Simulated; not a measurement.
# The cost of calculations on GaSn3

The system is a crystal of composition GaSn3. A relaxation of cell and atoms at the r²SCAN level (4 atoms, 8×8×8 k mesh) finished in 2.6 min, on 2 threads of an Arm Neoverse V1.

Starting cell: 4 atoms, space group I4/mmm, edges of 5.869 Å, angles of 134.4°, 134.4° and 66.4°, 25.36 Å³ per atom. Relaxations of cell and atoms, computed with an electronic-structure code. Settings: an 8×8×8 k mesh; no spin polarisation. Hardware for each run: 2 threads of an Arm Neoverse V1.
- BLYP (plane waves to 420 eV with PAW; also fields on a grid): 2.2 min; relaxed volume 28.98 Å³/atom, no gap
- PBE (plane waves to 420 eV with PAW; also fields on a grid): 1.8 min; relaxed volume 26.12 Å³/atom, no gap
- r²SCAN (plane waves to 500 eV with PAW): 2.6 min; relaxed volume 25.32 Å³/atom, no gap

No ratio to PBE is drawn for r²SCAN, since the runs differ in settings.

The r²SCAN run was launched with `dft run input.yaml --threads 2 --pin off --max-ram 5632MiB --backend cpu --events-out ev --progress --plain --runs-dir out`.

Each time is the wall time of a single run on a shared host, where other jobs can slow it. The program was a development build of December 2026, and later builds may differ in speed. Results belong to these settings; their convergence is not shown here.
